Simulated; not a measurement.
The cost of calculations on CH6BrNSi3

CH6BrNSi3 (SMILES N#C[SiH](Br)[SiH2][SiH3]) has 12 atoms, and is taken here as neutral and with spin multiplicity 1. A run at the CCSD(T)/def2-SVP level (144 basis functions) needed 59 s, on 2 threads of an Intel Xeon at 2.5 GHz (Skylake/Cascade Lake). Every run below took under a minute.

Neighbour distances include: Si–Br 2.25 Å, Si–Si 2.36 Å, Si–C 1.86 Å, C–N 1.16 Å. Single points, run with an electronic-structure code. Each run used 2 threads of an Intel Xeon at 2.5 GHz (Skylake/Cascade Lake).

Method   Basis                       Energy (hartree)  Correlation energy (hartree)  Wall time  Notes
MP2      def2-TZVPP (320 functions)  −3536.11683       −0.97572                      37 s       26 frozen orbitals
CCSD(T)  def2-SVP (144 functions)    −3535.29421       −0.88836                      59 s       26 frozen orbitals

No cost ratio is given, since the runs differ in settings.

Another geometry was used too. Neighbour distances include: Si–Br 2.25 Å, Si–Si 2.32 to 2.33 Å, Si–C 1.87 Å, C–N 1.15 Å. Single point, run with an electronic-structure code. Settings: def2-SVP (144 functions); no search from other starts. r²SCAN-D4 took 5.4 s on 2 threads of an Intel Xeon at 2.5 GHz (Skylake/Cascade Lake). Result: energy −3538.32692 hartree, HOMO–LUMO gap 5.24 eV.

The CCSD(T)/def2-SVP run was launched with:
    dft run input.yaml --threads 2 --pin off --max-ram 5220MiB --events-out events.jsonl --progress --plain --runs-dir runs

Times are wall-clock times, each measured once on a shared host, where other jobs can slow it. The times of the program are those of a development build of December 2026. Unless noted, its times include a search for a lower state from other starts. Results belong to these settings; their convergence is not shown here.
